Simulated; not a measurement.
# C3H6BF: results and run times by method

C3H6BF (SMILES C=C(F)BC) has 11 atoms, and is taken here as neutral and with spin multiplicity 3, which need not be its ground state. A run at the BCCD(T)/def2-SVPD level (151 basis functions) needed 5.6 min, on 4 threads of an Intel Xeon 6975P-C (Granite Rapids). Every run below took under ten minutes.

Neighbour distances include: C–F 1.35 Å, C–C 1.33 Å, B–C 1.55 Å, C–H 1.08 to 1.10 Å. Single points, run with an electronic-structure code. Each one ran with 4 threads of an Intel Xeon 6975P-C (Granite Rapids).
- B3LYP-D4 (cc-pVTZ, 234 functions; unrestricted; also forces): 11 s; energy −242.57861 hartree, dipole 2.44 D
- B2PLYP (pcseg-2, 234 functions; 5 frozen orbitals; unrestricted; also forces): 10 s; energy −242.35845 hartree
- BCCD(T) (def2-SVPD, 151 functions; no frozen orbitals; restricted open-shell): 5.6 min; energy −241.67449 hartree, correlation energy −0.76439 hartree

No ratio to B3LYP-D4/cc-pVTZ is drawn for B2PLYP/pcseg-2 or BCCD(T)/def2-SVPD, since the runs differ in settings.

The BCCD(T)/def2-SVPD run was launched with `dft run in.yaml --threads 4 --pin off --events-out ev --progress --plain --max-ram 10444MiB`.

Times are wall-clock times, each measured once on a host shared with other jobs, which makes it rough. The times of the program are those of a development build of December 2026. Unless noted, its times include a search for a lower state from other starts. The results hold for the settings shown, and need not be converged.
